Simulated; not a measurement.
# Timings for CH3AlBrFTe: HF and r²SCAN

CH3AlBrFTe (SMILES Br.[F][Al-2]1[CH]=[TeH+2]1) has 8 atoms, and is taken here as neutral and with spin multiplicity 1. A run at the r²SCAN-D4/def2-SVP level (119 basis functions) finished in 3.0 s, on 2 threads of an Arm Neoverse V1. Every run below took under ten seconds.

Neighbour distances include: Al–Te 2.72 Å, C–Te 2.23 Å, Al–F 1.67 Å, Al–C 1.90 Å. No bond of normal length joins CH2AlFTe and HBr, which come within 2.43 Å. Single points, computed with an electronic-structure code. Hardware for each run: 2 threads of an Arm Neoverse V1.

| Method | Basis | Energy (hartree) | Wall time | Notes |
| --- | --- | --- | --- | --- |
| r²SCAN-D4 | def2-SVP (119 functions) | −3223.83491 | 3.0 s | no search from other starts; core potential |
| HF | STO-3G (67 functions) | −9467.86852 | 0.81 s |  |

No ratio is drawn from the two times, since the runs differ in settings.

The r²SCAN-D4/def2-SVP run was launched with `dft run input.yaml --threads 2 --pin off --max-ram 4350MiB --events-out events.jsonl --progress --plain --runs-dir runs`.

Times are wall-clock times, each measured once on a host shared with other jobs, which makes it rough. The times of the program are those of a development build of December 2026. Unless noted, its times include a search for a lower state from other starts. Results belong to these settings; their convergence is not shown here.
